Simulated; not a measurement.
# The cost of calculations on BSi2H6

BSi2H6 (SMILES [SiH2][BH2-][SiH2+]) has 9 atoms, and is taken here as neutral and with spin multiplicity 2. A run at the r²SCAN-D4/def2-SVP level (80 basis functions) needed 3.9 s, on 1 thread of an Intel Xeon Platinum 8259CL (Cascade Lake). Every run below took under ten seconds.

Neighbour distances: B–Si 1.96 Å, Si–H 1.47 to 1.48 Å, B–H 1.19 Å. Single points, computed with an electronic-structure code. Settings: unrestricted. Hardware for each run: 1 thread of an Intel Xeon Platinum 8259CL (Cascade Lake).

| Method | Basis | Energy (hartree) | Wall time | Notes |
| --- | --- | --- | --- | --- |
| r²SCAN-D4 | def2-SVP (80 functions) | −607.07764 | 3.9 s | no search from other starts |
| HF | STO-3G (29 functions) | −598.96483 | 0.46 s |  |

No ratio is drawn from the two times, since the runs differ in settings.

The r²SCAN-D4/def2-SVP run was launched with `dft run input.yaml --threads 1 --pin off --max-ram 2610MiB --events-out events.jsonl --progress --plain --runs-dir runs`.

Times are wall-clock times, each measured once on a shared host, where other jobs can slow it. The program was a development build of December 2026, and later builds may differ in speed. Unless noted, its times include a search for a lower state from other starts. The results hold for the settings shown, and need not be converged.
